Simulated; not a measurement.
# The cost of calculations on AlSi2H5O

AlSi2H5O has 9 atoms, and is taken here with a charge of +1 and with spin multiplicity 2. A run at the CCSD(T)/def2-SVP level (93 basis functions) needed 19 s, on 1 thread of an Arm Neoverse V2.

Neighbour distances: Al–Si 2.46 to 2.61 Å, Si–O 1.67 Å, Al–O 1.72 Å, Si–H 1.48 to 1.49 Å. Single points, computed with an electronic-structure code. Settings: def2-SVP (93 functions); unrestricted. Each run used 1 thread of an Arm Neoverse V2.

| Method | Energy (hartree) | Correlation energy (hartree) | Wall time | Notes |
| --- | --- | --- | --- | --- |
| PBE | −898.54910 | – | 4.2 s |  |
| r²SCAN | −898.95506 | – | 13 s |  |
| HF | −897.01396 | – | 2.7 s |  |
| B3LYP | −899.13479 | – | 5.7 s |  |
| PBE0-D4 | −898.63332 | – | 6.0 s |  |
| ωB97M-V | −898.97506 | – | 28 s |  |
| MP2 | −897.42842 | −0.41446 | 2.7 s | 16 frozen orbitals |
| CCSD(T) | −897.48990 | −0.47594 | 19 s | 16 frozen orbitals |

No ratio to PBE is drawn for the higher levels, because of different settings or searches for a lower state. MP2 gives 87 % of the correlation energy of CCSD(T).

The CCSD(T) run was launched with `dft run input.yaml --threads 1 --pin off --max-ram 3480MiB --events-out events.jsonl --progress --plain --runs-dir runs`.

Each time is the wall time of a single run on a shared host, where other jobs can slow it. The times of the program are those of a development build of December 2026. Unless noted, its times include a search for a lower state from other starts. The results hold for the settings shown, and need not be converged.
